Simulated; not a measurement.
# CrN3H9F3: results and run times by method

CrN3H9F3 has 16 atoms, and is taken here with a charge of −1 and with spin multiplicity 5, which need not be its ground state. A run at the MP2/def2-SVPD level (235 basis functions) finished in 18 s, on 4 threads of an Arm Neoverse V1, building on an earlier run.

Neighbour distances: Cr–F 1.87 Å, Cr–N 2.10 Å, N–H 1.02 Å. Single points, run with an electronic-structure code. Settings: unrestricted; no search from other starts; started from an earlier run. Each one ran with 4 threads of an Arm Neoverse V1.

| Method | Basis | Energy (hartree) | Correlation energy (hartree) | Wall time | Notes |
| --- | --- | --- | --- | --- | --- |
| LDA | def2-TZVPD (360 functions) | −1508.60248 | – | 8.5 s |  |
| PBE-D4 | def2-TZVPD (360 functions) | −1513.43310 | – | 22 s |  |
| r²SCAN-D4 | def2-TZVPD (360 functions) | −1513.91322 | – | 37 s |  |
| HF | STO-3G (57 functions) | −1492.65618 | – | 1.7 s |  |
| PBE0-D4 | def2-TZVPD (360 functions) | −1513.44487 | – | 61 s |  |
| B2PLYP | def2-TZVPD (360 functions) | −1513.63511 | – | 56 s | 11 frozen orbitals |
| MP2 | def2-SVPD (235 functions) | −1511.46748 | −1.51096 | 18 s | 11 frozen orbitals |

No ratio to PBE-D4/def2-TZVPD is drawn for the higher levels, because of different settings or a start from an earlier run. The highest filled level lies above zero in at least one run, where the extra charge is then held only by the finite basis.

The MP2/def2-SVPD run was launched with `dft run in.yaml --threads 4 --pin off --events-out ev --progress --plain --max-ram 8704MiB`.

Times are wall-clock times, each measured once on a shared host, where other jobs can slow it. The program was a development build of December 2026, and later builds may differ in speed. The results hold for the settings shown, and need not be converged.
